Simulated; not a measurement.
# Timings for Cu3B: PBE and r²SCAN

The system is a crystal of composition Cu3B. A run at the r²SCAN level (4 atoms, 18×18×6 k mesh) finished in 79 s, on 1 thread of an Intel Xeon at 2.5 GHz (Skylake/Cascade Lake). Every run below took under five minutes.

Cell: 4 atoms, space group P-6m2, edges of 2.596, 2.596 and 7.264 Å, angles of 90°, 90° and 120°, 10.60 Å³ per atom. Single points with forces and stress, computed with an electronic-structure code. Settings: an 18×18×6 k mesh; no spin polarisation. Each one ran with 1 thread of an Intel Xeon at 2.5 GHz (Skylake/Cascade Lake).
- PBE (plane waves to 420 eV with PAW; also bands on a path, DOS, Bader charges, populations and fields on a grid): 2.9 min; no gap, pressure 0.0 GPa, largest force 0.001 eV/Å
- r²SCAN (plane waves to 500 eV with PAW): 79 s; no gap, pressure −5.2 GPa, largest force 0.031 eV/Å

No cost ratio is given, since the runs differ in settings.

The r²SCAN run was launched with `dft run input.yaml --threads 1 --pin off --max-ram 2560MiB --backend cpu --events-out ev --progress --plain --runs-dir out`.

Times are wall-clock times, each measured once on a shared host, where other jobs can slow it. The program was a development build of December 2026, and later builds may differ in speed. The results hold for the settings shown, and need not be converged.
